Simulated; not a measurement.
The cost of calculations on CuGe62

The system is a supercell of composition CuGe62 with a charge of −1 per cell. A run at the r²SCAN level (63 atoms, 1×1×1 shifted k mesh) took 18 s, on one NVIDIA H100 GPU and 4 threads of an AMD EPYC 7R13 (Zen 3). Every run below took under a minute.

Cell: 63 atoms, edges of 11.351 Å, angles of 90°, 23.22 Å³ per atom. Single point with forces, populations and analysis of states, run with an electronic-structure code. Settings: plane waves to 500 eV with PAW; a 1×1×1 shifted k mesh; no spin polarisation; symmetry off. r²SCAN took 18 s on one NVIDIA H100 GPU and 4 threads of an AMD EPYC 7R13 (Zen 3). Result: gap 0.60 eV, largest force 0.245 eV/Å.

Starting cell: 63 atoms, edges of 11.351 Å, angles of 90°, 23.22 Å³ per atom. Its atoms' positions may differ from those above. Relaxation of the atoms, run with an electronic-structure code. Further output: populations. Settings: plane waves to 420 eV with PAW; a 1×1×1 shifted k mesh; no spin polarisation; symmetry off. PBEsol took 42 s on one NVIDIA H100 GPU and 4 threads of an AMD EPYC 7R13 (Zen 3). Result: gap 0.04 eV.

The r²SCAN run was launched with:
    dft run in.yaml --threads 4 --pin off --max-ram 61750MiB --runs-dir r --events-out ev --progress --plain --backend cuda --devices 0, --max-vram 37GiB

Each time is the wall time of a single run on a host shared with other jobs, which makes it rough. Other jobs may have used the GPU too. The times of the program are those of a development build of December 2026. Gaps lie between the cell's highest filled and lowest empty level on the k mesh. The results hold for the settings shown, and need not be converged.
